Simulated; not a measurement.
# The cost of calculations on SbN

The system is a crystal of composition SbN. A run at the r²SCAN level (4 atoms, 8×8×8 k mesh) finished in 28 s, on 1 thread of an Intel Xeon Platinum 8375C (Ice Lake). Every run below took under five minutes.

Cell: 4 atoms, space group Fmm2, edges of 7.768, 3.438 and 7.714 Å, angles of 78.1°, 25.7° and 76.3°, 21.66 Å³ per atom. Single points with forces and stress, computed with an electronic-structure code. Settings: an 8×8×8 k mesh; no spin polarisation. Each run used 1 thread of an Intel Xeon Platinum 8375C (Ice Lake).

| Method | Basis | Gap (eV) | Pressure (GPa) | Largest force (eV/Å) | Wall time | Notes |
| --- | --- | --- | --- | --- | --- | --- |
| PBE | PAW, 420 eV | 1.52 | 0.0 | 0.007 | 1.7 min | also bands on a path, DOS, Bader charges, populations and fields on a grid |
| r²SCAN | PAW, 500 eV | 1.79 | −2.7 | 0.422 | 28 s |  |

No cost ratio is given, since the runs differ in settings.

The r²SCAN run was launched with `dft run input.yaml --threads 1 --pin off --max-ram 2560MiB --backend cpu --events-out ev --progress --plain --runs-dir out`.

Each time is the wall time of a single run on a shared host, where other jobs can slow it. The program was a development build of December 2026, and later builds may differ in speed. Gaps are read on the k mesh, which can miss the band edges. The results hold for the settings shown, and need not be converged.
